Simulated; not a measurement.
# C3H4MgO3 at 3 levels of theory: results, times and hardware

C3H4MgO3 has 11 atoms, and is taken here as neutral and with spin multiplicity 1. A run at the CCSD(T)/def2-SVP level (122 basis functions) took 30 s, on 2 threads of an Intel Xeon Platinum 8488C (Sapphire Rapids). Every run below took under a minute.

Neighbour distances include: Mg–O 2.04 Å, Mg–C 2.12 Å, C–O 1.23 to 1.42 Å, C–C 1.33 Å. Single points, run with an electronic-structure code. Each run used 2 threads of an Intel Xeon Platinum 8488C (Sapphire Rapids).
- MP2 (def2-TZVPP, 274 functions; 7 frozen orbitals): 12 s; energy −541.64445 hartree, correlation energy −1.36152 hartree
- CCSD(T) (def2-SVP, 122 functions; 7 frozen orbitals): 30 s; energy −540.84107 hartree, correlation energy −1.03218 hartree

No cost ratio is given, since the runs differ in settings.

Another geometry was used too. Neighbour distances include: Mg–O 1.92 Å, Mg–C 2.12 Å, C–O 1.22 to 1.42 Å, C–C 1.32 Å. Single point, run with an electronic-structure code. Settings: def2-SVP (122 functions); no search from other starts. r²SCAN-D4 took 3.6 s on 2 threads of an Intel Xeon Platinum 8488C (Sapphire Rapids). Result: energy −541.94643 hartree, HOMO–LUMO gap 4.34 eV.

The CCSD(T)/def2-SVP run was launched with `dft run input.yaml --threads 2 --pin off --max-ram 5220MiB --events-out events.jsonl --progress --plain --runs-dir runs`.

Each time is the wall time of a single run on a host shared with other jobs, which makes it rough. The program was a development build of December 2026, and later builds may differ in speed. Unless noted, its times include a search for a lower state from other starts. Results belong to these settings; their convergence is not shown here.
